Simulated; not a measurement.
# The cost of calculations on Pb2O2

Pb2O2 has 4 atoms, and is taken here with a charge of −1 and with spin multiplicity 2. A run at the CCSD(T)/def2-SVPD level (110 basis functions) finished in 62 s, on 4 threads of an Arm Neoverse V1, building on an earlier run. Every run below took under five minutes.

Neighbour distances: Pb–Pb 2.96 Å, Pb–O 2.40 Å, O–O 1.51 Å. Single points, computed with an electronic-structure code. Settings: unrestricted; no search from other starts; core potential; started from an earlier run. Each run used 4 threads of an Arm Neoverse V1.

| Method | Basis | Energy (hartree) | Correlation energy (hartree) | Wall time | Notes |
| --- | --- | --- | --- | --- | --- |
| PBE-D4 | def2-TZVPD (192 functions) | −536.19749 | – | 3.9 s | also forces |
| r²SCAN-D4 | def2-TZVPD (192 functions) | −536.37544 | – | 9.5 s |  |
| PBE0-D4 | def2-TZVPD (192 functions) | −536.09645 | – | 6.5 s |  |
| r²SCANh-D4 | def2-TZVPD (192 functions) | −536.30848 | – | 12 s |  |
| PBE-QIDH | def2-TZVPD (192 functions) | −535.61585 | – | 14 s | 10 frozen orbitals |
| CCSD(T) | def2-SVPD (110 functions) | −533.86358 | −0.67146 | 62 s | 10 frozen orbitals |

No ratio to PBE-D4/def2-TZVPD is drawn for the higher levels, since the runs differ in settings. The highest filled level lies above zero in at least one run, where the extra charge is then held only by the finite basis. ⟨S²⟩ of the unrestricted determinant reaches 0.96, against 0.75 for a pure spin state. The T1 diagnostic reaches 0.051, so coupled cluster is less dependable here than usual.

The CCSD(T)/def2-SVPD run was launched with `dft run in.yaml --threads 4 --pin off --events-out ev --progress --plain --max-ram 4787MiB`.

Each time is the wall time of a single run on a shared host, where other jobs can slow it. The program was a development build of December 2026, and later builds may differ in speed. The results hold for the settings shown, and need not be converged.
